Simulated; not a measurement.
# Timings for GaSiPH3: HF and r²SCAN

GaSiPH3 has 6 atoms, and is taken here as neutral and with spin multiplicity 2. A run at the r²SCAN-D4/def2-SVP level (83 basis functions) needed 10 s, on 1 thread of an AMD EPYC (Zen 3).

Neighbour distances: Ga–P 2.56 Å, Si–P 2.10 Å, Si–H 1.47 Å. No bond of normal length joins GaSiPH2 and H, which come within 1.97 Å. Single points, run with an electronic-structure code. Settings: unrestricted. Hardware for each run: 1 thread of an AMD EPYC (Zen 3).
- r²SCAN-D4 (def2-SVP, 83 functions; no search from other starts): 10 s; energy −2556.92121 hartree
- HF (STO-3G, 39 functions): 26 s; energy −2525.13422 hartree

No ratio is drawn from the two times, since the runs differ in settings. ⟨S²⟩ of the unrestricted determinant reaches 2.01, against 0.75 for a pure spin state.

The r²SCAN-D4/def2-SVP run was launched with `dft run input.yaml --threads 1 --pin off --max-ram 2610MiB --events-out events.jsonl --progress --plain --runs-dir runs`.

Times are wall-clock times, each measured once on a shared host, where other jobs can slow it. The program was a development build of December 2026, and later builds may differ in speed. Unless noted, its times include a search for a lower state from other starts. The results hold for the settings shown, and need not be converged.
